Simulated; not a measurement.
# How long does r²SCAN take for CH6AlClSi?

CH6AlClSi (SMILES [AlH2][CH2][SiH2]Cl) has 10 atoms, and is taken here as neutral and with spin multiplicity 1. A run at the r²SCAN-D4/def2-SVP level (98 basis functions) took 5.1 s, on 2 threads of an AMD EPYC (Zen 3). Every run below took under ten seconds.

Neighbour distances include: Si–Cl 2.03 Å, Si–C 1.91 Å, Al–C 1.99 Å, Si–H 1.46 to 1.47 Å. Single points, computed with an electronic-structure code. Each run used 2 threads of an AMD EPYC (Zen 3).
- r²SCAN-D4 (def2-SVP, 98 functions; no search from other starts): 5.1 s; energy −1033.42130 hartree
- HF (STO-3G, 38 functions): 0.96 s; energy −1020.16497 hartree

No ratio is drawn from the two times, since the runs differ in settings.

The r²SCAN-D4/def2-SVP run was launched with `dft run input.yaml --threads 2 --pin off --max-ram 4350MiB --events-out events.jsonl --progress --plain --runs-dir runs`.

Each time is the wall time of a single run on a shared host, where other jobs can slow it. The times of the program are those of a development build of December 2026. Unless noted, its times include a search for a lower state from other starts. Results belong to these settings; their convergence is not shown here.
